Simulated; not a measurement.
# What r²SCAN and CCSD(T) cost for C7H4N2

C7H4N2 (SMILES N#CC#Cc1cc[nH]c1) has 13 atoms, and is taken here as neutral and with spin multiplicity 1. A run at the CCSD(T)/def2-SVP level (146 basis functions) finished in 41 s, on 4 threads of an Arm Neoverse V1. Every run below took under a minute.

Neighbour distances: C–N 1.17 to 1.38 Å, C–C 1.22 to 1.44 Å, N–H 1.01 Å, C–H 1.09 Å. Single points, computed with an electronic-structure code. Each one ran with 4 threads of an Arm Neoverse V1.

| Method | Basis | Energy (hartree) | Correlation energy (hartree) | HOMO–LUMO gap (eV) | Dipole (D) | Wall time | Notes |
| --- | --- | --- | --- | --- | --- | --- | --- |
| PBE0 | def2-SVPD (212 functions) | −377.86822 | – | 5.42 | 8.24 | 6.3 s | also forces |
| MP2 | def2-TZVPP (335 functions) | −377.81951 | −1.46428 | – | – | 12 s | 9 frozen orbitals |
| CCSD(T) | def2-SVP (146 functions) | −377.23026 | −1.29443 | – | – | 41 s | 9 frozen orbitals |

No ratio to PBE0/def2-SVPD is drawn for MP2/def2-TZVPP or CCSD(T)/def2-SVP, since the runs differ in settings.

Another geometry was used too. Neighbour distances: C–N 1.15 to 1.36 Å, C–C 1.21 to 1.42 Å, N–H 1.01 Å, C–H 1.07 Å. Single point, run with an electronic-structure code. Settings: def2-SVP (146 functions); no search from other starts. r²SCAN-D4 took 2.0 s on 4 threads of an Arm Neoverse V1. Result: energy −378.07655 hartree.

The CCSD(T)/def2-SVP run was launched with `dft run input.yaml --threads 4 --pin off --max-ram 7830MiB --events-out events.jsonl --progress --plain --runs-dir runs`.

Times are wall-clock times, each measured once on a shared host, where other jobs can slow it. The program was a development build of December 2026, and later builds may differ in speed. Unless noted, its times include a search for a lower state from other starts. Results belong to these settings; their convergence is not shown here.
